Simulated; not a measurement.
# Li5SbS4 at 2 levels of theory: results, times and hardware

The system is a crystal of composition Li5SbS4. A relaxation of cell and atoms at the r²SCAN+rVV10 level (10 atoms, 6×6×6 k mesh) finished in 2.6 min, on 4 threads of an Intel Xeon at 2.5 GHz (Skylake/Cascade Lake). Every run below took under five minutes.

Starting cell: 10 atoms, space group R-3m, edges of 13.259 Å, angles of 17.3°, 18.01 Å³ per atom. Relaxation of cell and atoms, run with an electronic-structure code. Settings: plane waves to 500 eV with PAW; a 6×6×6 k mesh; no spin polarisation. r²SCAN+rVV10 took 2.6 min on 4 threads of an Intel Xeon at 2.5 GHz (Skylake/Cascade Lake). Result: relaxed volume 18.21 Å³/atom, gap 0.09 eV.

Starting cell: 10 atoms, space group R-3m, edges of 15.531 Å, angles of 13.9°, 18.85 Å³ per atom. Relaxation of cell and atoms, computed with an electronic-structure code. Further output: fields on a grid. Settings: plane waves to 420 eV with PAW; a 6×6×6 k mesh; no spin polarisation. PBEsol took 3.1 min on 4 threads of an Intel Xeon at 2.5 GHz (Skylake/Cascade Lake). Result: relaxed volume 18.01 Å³/atom, no gap.

The r²SCAN+rVV10 run was launched with `dft run input.yaml --threads 4 --pin off --max-ram 4608MiB --backend cpu --events-out ev --progress --plain --runs-dir out`.

Times are wall-clock times, each measured once on a host shared with other jobs, which makes it rough. The program was a development build of December 2026, and later builds may differ in speed. Gaps are read on the k mesh, which can miss the band edges. The results hold for the settings shown, and need not be converged.
